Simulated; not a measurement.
# C2H8NaOSi: results and run times by method

C2H8NaOSi has 13 atoms, and is taken here with a charge of +1 and with spin multiplicity 1. A run at the r²SCAN-D4/def2-SVP level (115 basis functions) took 2.6 s, on 2 threads of an Arm Neoverse V1. Every run below took under ten seconds.

Neighbour distances include: Si–O 1.66 Å, Na–O 2.85 Å, C–C 1.33 Å, Si–H 1.45 to 1.49 Å. No bond of normal length joins C2H4 and NaSiH4O, which come within 3.24 Å. Single points, run with an electronic-structure code. Each run used 2 threads of an Arm Neoverse V1.
- r²SCAN-D4 (def2-SVP, 115 functions; no search from other starts): 2.6 s; energy −607.43799 hartree
- HF (STO-3G, 41 functions): 0.16 s; energy −598.65670 hartree

No cost ratio is given, since the runs differ in settings.

The r²SCAN-D4/def2-SVP run was launched with `dft run input.yaml --threads 2 --pin off --max-ram 4350MiB --events-out events.jsonl --progress --plain --runs-dir runs`.

Times are wall-clock times, each measured once on a shared host, where other jobs can slow it. The program was a development build of December 2026, and later builds may differ in speed. Unless noted, its times include a search for a lower state from other starts. The results hold for the settings shown, and need not be converged.
